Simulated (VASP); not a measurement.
# What PBE and r²SCAN cost for Mg6ZrN

The system is a crystal of composition Mg6ZrN. A run at the r²SCAN level (8 atoms, 12×12×2 k mesh) needed 13 min in VASP, with 1 MPI rank on an Intel Xeon.

Cell: 8 atoms, space group P3m1, edges of 3.221, 3.221 and 18.008 Å, angles of 90°, 90° and 120°, 20.23 Å³ per atom. Single points with forces and stress, run with VASP 6.6.1. Settings: a 12×12×2 k mesh; no spin polarisation.

| Method | Basis | Gap (eV) | Pressure (GPa) | Largest force (eV/Å) | Wall time | Hardware | Notes |
| --- | --- | --- | --- | --- | --- | --- | --- |
| PBE | PAW (Mg, N, Zr_sv), 600 eV | none | −0.1 | 0.023 | 2.9 min | 1 MPI rank, Intel Xeon (Emerald Rapids) |  |
| r²SCAN | PAW (Mg, N, Zr_sv), 660 eV | none | −1.0 | 0.124 | 13 min | 1 MPI rank, Intel Xeon | also fields on a grid |

No ratio is drawn from the two times, since the runs differ in hardware and settings. The time of r²SCAN includes a first step with PBE, which took 3.5 min.

Each step of the r²SCAN run was launched with `mpirun -np 1 vasp_std > vasp.out`.

Each time is the wall time of a single run on a shared host, where other jobs can slow it. Results belong to these settings; their convergence is not shown here.
